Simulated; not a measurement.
What PBEsol and HSE06 cost for ZnAl2O4

The system is a periodic cell of composition ZnAl2O4. A run at the HSE06 level (56 atoms, 1×1×1 k mesh) took 28 s, on one NVIDIA H100 GPU and 2 threads of an AMD EPYC 7R13 (Zen 3). Every run below took under a minute.

Cell: 56 atoms, space group Fd-3m, edges of 8.090 Å, angles of 90°, 9.46 Å³ per atom. Single point with forces, populations and analysis of states, run with an electronic-structure code. Settings: plane waves to 420 eV with PAW; a 1×1×1 k mesh; no spin polarisation. HSE06 took 28 s on one NVIDIA H100 GPU and 2 threads of an AMD EPYC 7R13 (Zen 3). Result: gap 5.99 eV, largest force 0.231 eV/Å.

Starting cell: 56 atoms, space group P1, edges of 8.092 Å, angles of 90°, 9.46 Å³ per atom. Relaxation of the atoms and part of the cell, run with an electronic-structure code. Further output: populations. Settings: plane waves to 420 eV with PAW; a 1×1×1 shifted k mesh; no spin polarisation; symmetry off. PBEsol took 27 s on one NVIDIA H100 GPU and 2 threads of an AMD EPYC 7R13 (Zen 3). Result: relaxed volume 9.46 Å³/atom, gap 5.01 eV.

The HSE06 run was launched with:
    dft run in.yaml --threads 2 --pin off --max-ram 20900MiB --runs-dir r --events-out ev --progress --plain --backend cuda --devices 0, --max-vram 18GiB

Each time is the wall time of a single run on a host shared with other jobs, which makes it rough. Other jobs may have used the GPU too. The program was a development build of December 2026, and later builds may differ in speed. Gaps are read on the k mesh, which can miss the band edges. The 1×1×1 mesh is coarse, and a denser one would cost more. The results hold for the settings shown, and need not be converged.
